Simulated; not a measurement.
# What PBE and CCSD(T) cost for CH5GaS2

CH5GaS2 (SMILES [CH3][GaH][S]S) has 9 atoms, and is taken here as neutral and with spin multiplicity 1. A run at the CCSD(T)/def2-TZVPP level (233 basis functions) needed 2.0 min, on 4 threads of an Arm Neoverse V1. Every run below took under five minutes.

Neighbour distances include: Ga–S 2.22 Å, Ga–C 1.95 Å, S–S 2.07 Å, Ga–H 1.57 Å. Single points, computed with an electronic-structure code. Hardware for each run: 4 threads of an Arm Neoverse V1.

| Method | Basis | Energy (hartree) | Correlation energy (hartree) | HOMO–LUMO gap (eV) | Dipole (D) | Wall time | Notes |
| --- | --- | --- | --- | --- | --- | --- | --- |
| PBE-D4 | def2-TZVPP (233 functions) | −2761.74458 | – | 3.62 | 1.93 | 2.5 s | also forces |
| r²SCAN-D4 | def2-TZVPP (233 functions) | −2762.34099 | – | 4.09 | 2.04 | 5.5 s | also forces |
| B3LYP-D4 | def2-TZVPP (233 functions) | −2762.53257 | – | 5.06 | 1.99 | 5.5 s | also forces |
| PBE0-D4 | def2-TZVPP (233 functions) | −2761.85512 | – | 5.55 | – | 3.5 s |  |
| ωB97X-V | def2-TZVPP (233 functions) | −2762.11801 | – | 9.71 | – | 8.5 s |  |
| B2PLYP | def2-TZVPP (233 functions) | −2761.76773 | – | – | – | 5.5 s | 20 frozen orbitals |
| MP2 | def2-QZVPP (436 functions) | −2760.27958 | −1.05215 | – | – | 20 s | 20 frozen orbitals |
| CCSD(T) | def2-TZVPP (233 functions) | −2760.00384 | −0.84107 | – | – | 2.0 min | 20 frozen orbitals |

With matching settings and hardware, r²SCAN-D4/def2-TZVPP took about 2.2 times as long as PBE-D4/def2-TZVPP, and B3LYP-D4/def2-TZVPP about 2.2 times. No ratio to PBE-D4/def2-TZVPP is drawn for the other higher levels, since the runs differ in settings.

The CCSD(T)/def2-TZVPP run was launched with `dft run in.yaml --threads 4 --pin off --events-out ev --progress --plain --max-ram 10444MiB`.

Each time is the wall time of a single run on a shared host, where other jobs can slow it. The times of the program are those of a development build of December 2026. Unless noted, its times include a search for a lower state from other starts. Results belong to these settings; their convergence is not shown here.
